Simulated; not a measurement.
# Ge12O23 at 3 levels of theory: results, times and hardware

The system is a supercell of composition Ge12O23 with a charge of +2 per cell. A run at the HSE06 level (35 atoms, 1×1×1 shifted k mesh) finished in 14 s, on one NVIDIA H100 GPU and 2 threads of an AMD EPYC 7R13 (Zen 3), building on an earlier run. Every run below took under a minute.

Cell: 35 atoms, edges of 7.694, 7.694 and 10.184 Å, angles of 70.7°, 70.7° and 69.9°, 14.80 Å³ per atom. Single points with forces, run with an electronic-structure code. Settings: a 1×1×1 shifted k mesh; no spin polarisation. Hardware for each run: one NVIDIA H100 GPU and 2 threads of an AMD EPYC 7R13 (Zen 3).
- PBE (plane waves to 420 eV with PAW (an earlier set); started from an earlier run; also populations and analysis of states): 3.2 s; gap 3.16 eV, largest force 0.016 eV/Å
- r²SCAN (plane waves to 500 eV with PAW (an earlier set)): 9.5 s; gap 3.75 eV, largest force 0.747 eV/Å
- HSE06 (plane waves to 420 eV with PAW (an earlier set); started from an earlier run; also populations and analysis of states): 14 s; gap 5.00 eV, largest force 0.998 eV/Å

No ratio to PBE is drawn for r²SCAN or HSE06, because of different settings or a start from an earlier run. The gap is 1.84 eV wider with HSE06 than with PBE.

Each time is the wall time of a single run on a host shared with other jobs, which makes it rough. Other jobs may have used the GPU too. The program was a development build of December 2026, and later builds may differ in speed. Gaps lie between the cell's highest filled and lowest empty level on the k mesh. The 1×1×1 mesh is coarse, and a denser one would cost more. Results belong to these settings; their convergence is not shown here.
